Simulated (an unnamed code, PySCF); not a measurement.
The cost of calculations on C2H2FGe

C2H2FGe (SMILES C#[C][GeH][F]) has 6 atoms, and is taken here as neutral and with spin multiplicity 4, which need not be its ground state. A run at the CCSD(T)/cc-pVDZ level (79 basis functions) needed 3.3 min in PySCF, on 1 thread of an Arm Neoverse V2.

Neighbour distances include: Ge–F 1.74 Å, Ge–C 1.89 Å, C–C 1.21 Å, Ge–H 1.55 Å. Single points, run with PySCF 2.14.0. Settings: unrestricted. Each run used 1 thread of an Arm Neoverse V2.

Method   Basis                   Energy (hartree)  Correlation energy (hartree)  Dipole (D)  Wall time  Notes
BLYP     cc-pVDZ (79 functions)  −2253.98078       –                             2.70        40 s
PBE      cc-pVDZ (79 functions)  −2253.45185       –                             2.71        39 s
TPSS     cc-pVDZ (79 functions)  −2253.96811       –                             2.77        89 s
r²SCAN   cc-pVDZ (79 functions)  −2253.87449       –                             2.82        91 s
HF       3-21G (53 functions)    −2240.51193       –                             3.10        0.91 s
B3LYP    cc-pVDZ (79 functions)  −2254.00885       –                             2.86        46 s
PBE0     cc-pVDZ (79 functions)  −2253.51412       –                             2.88        47 s
ωB97X    cc-pVDZ (79 functions)  −2253.95283       –                             2.76        87 s
B2PLYP   cc-pVDZ (79 functions)  −2253.39248       –                             –           52 s       12 frozen orbitals
CCSD(T)  cc-pVDZ (79 functions)  −2251.99028       −0.53048                      –           3.3 min    12 frozen orbitals

With matching settings and hardware, PBE0/cc-pVDZ took about 1.2 times as long as PBE/cc-pVDZ, B2PLYP/cc-pVDZ about 1.3 times and CCSD(T)/cc-pVDZ about 5.1 times.

The geometry is the same as above. Single points, computed with the unnamed code. Settings: cc-pVDZ (79 functions); unrestricted. Hardware for each run: 1 thread of an Arm Neoverse V2.

Method   Energy (hartree)  Correlation energy (hartree)  Notes
PBE      −2253.45185       –
r²SCAN   −2253.87449       –
HF       −2251.45980       –
B3LYP    −2254.00885       –
MP2      −2251.93323       −0.47343                      12 frozen orbitals
CCSD(T)  −2251.99028       −0.53048                      12 frozen orbitals

No ratio to PBE is drawn for the higher levels, because of different settings or searches for a lower state. MP2 gives 89 % of the correlation energy of CCSD(T).

The CCSD(T)/cc-pVDZ (PySCF) run was launched with:
    OMP_NUM_THREADS=1 python input.py

Each time is the wall time of a single run on a shared host, where other jobs can slow it. Results belong to these settings; their convergence is not shown here.
